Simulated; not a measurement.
# What PBE and PBE0 cost for C14H18F6MnO6

C14H18F6MnO6 has 45 atoms, and is taken here with a charge of −1 and with spin multiplicity 5, which need not be its ground state. A run at the PBE0-D4/def2-TZVP level (959 basis functions) needed 21 s, on one NVIDIA H100 GPU and 2 threads of an AMD EPYC 7R13 (Zen 3). Every run below took under a minute.

Neighbour distances include: Mn–O 2.08 to 2.36 Å, C–F 1.35 to 1.36 Å, C–O 1.27 to 1.44 Å, C–C 1.40 to 1.54 Å. Single points, computed with an electronic-structure code. Settings: def2-TZVP (959 functions); unrestricted; no search from other starts; density fitting. Each run used one NVIDIA H100 GPU and 2 threads of an AMD EPYC 7R13 (Zen 3).

| Method | Energy (hartree) | Wall time | Notes |
| --- | --- | --- | --- |
| LDA | −2732.27106 | 11 s | started from an earlier run |
| PBE-D4 | −2744.65133 | 13 s | started from an earlier run |
| B97M-V | −2745.97694 | 16 s | started from an earlier run |
| r²SCAN-D4 | −2745.80761 | 12 s | started from an earlier run |
| PBE0-D4 | −2744.69190 | 21 s |  |
| r²SCAN0-D4 | −2745.55548 | 21 s | started from an earlier run |

No ratio to PBE-D4 is drawn for the higher levels, because of different settings or a start from an earlier run. The highest filled level lies above zero in at least one run, where the extra charge is then held only by the finite basis. ⟨S²⟩ of the unrestricted determinant reaches 6.96, against 6.00 for a pure spin state.

The PBE0-D4 run was launched with `dft run in.yaml --threads 2 --pin off --events-out ev --progress --plain --max-ram 31744MiB --backend cuda --devices 0, --max-vram 18GiB`.

Times are wall-clock times, each measured once on a shared host, where other jobs can slow it. Other jobs may have used the GPU too. The times of the program are those of a development build of December 2026. Results belong to these settings; their convergence is not shown here.
